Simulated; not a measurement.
# What HF and r²SCAN cost for Ge2SiH6

Ge2SiH6 (SMILES [SiH3][GeH2][GeH]) has 9 atoms, and is taken here as neutral and with spin multiplicity 1. A run at the r²SCAN-D4/def2-SVP level (112 basis functions) took 1.0 s, on 2 threads of an Intel Xeon 6975P-C (Granite Rapids). Every run below took under ten seconds.

Neighbour distances: Ge–Ge 2.47 Å, Ge–Si 2.36 Å, Ge–H 1.54 to 1.62 Å, Si–H 1.46 to 1.47 Å. Single points, computed with an electronic-structure code. Hardware for each run: 2 threads of an Intel Xeon 6975P-C (Granite Rapids).

| Method | Basis | Energy (hartree) | HOMO–LUMO gap (eV) | Wall time | Notes |
| --- | --- | --- | --- | --- | --- |
| r²SCAN-D4 | def2-SVP (112 functions) | −4446.40325 | 2.06 | 1.0 s | no search from other starts |
| HF | STO-3G (51 functions) | −4392.56971 | – | 0.24 s |  |

No cost ratio is given, since the runs differ in settings.

The r²SCAN-D4/def2-SVP run was launched with `dft run input.yaml --threads 2 --pin off --max-ram 4350MiB --events-out events.jsonl --progress --plain --runs-dir runs`.

Each time is the wall time of a single run on a shared host, where other jobs can slow it. The times of the program are those of a development build of December 2026. Unless noted, its times include a search for a lower state from other starts. Results belong to these settings; their convergence is not shown here.
